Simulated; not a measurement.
# Zr2Si2 at 3 levels of theory: results, times and hardware

Zr2Si2 has 4 atoms, and is taken here with a charge of −1 and with spin multiplicity 2. A run at the PBE0-D4/def2-TZVPD level (166 basis functions) needed 53 s, on 2 threads of an Arm Neoverse V1, building on an earlier run. Every run below took under a minute.

Neighbour distances: Zr–Zr 2.82 Å, Zr–Si 2.52 Å, Si–Si 2.67 Å. Single points, run with an electronic-structure code. Settings: def2-TZVPD (166 functions); unrestricted; no search from other starts; core potential; started from an earlier run. Hardware for each run: 2 threads of an Arm Neoverse V1.
- PBE-D4: 10 s; energy −672.80284 hartree
- r²SCAN-D4: 59 s; energy −673.02533 hartree
- PBE0-D4: 53 s; energy −672.76726 hartree

No ratio to PBE-D4 is drawn for r²SCAN-D4 or PBE0-D4, because of a start from an earlier run. The highest filled level lies above zero in at least one run, where the extra charge is then held only by the finite basis. ⟨S²⟩ of the unrestricted determinant reaches 1.28, against 0.75 for a pure spin state.

The PBE0-D4 run was launched with `dft run in.yaml --threads 2 --pin off --events-out ev --progress --plain --max-ram 4352MiB`.

Each time is the wall time of a single run on a host shared with other jobs, which makes it rough. The program was a development build of December 2026, and later builds may differ in speed. The results hold for the settings shown, and need not be converged.
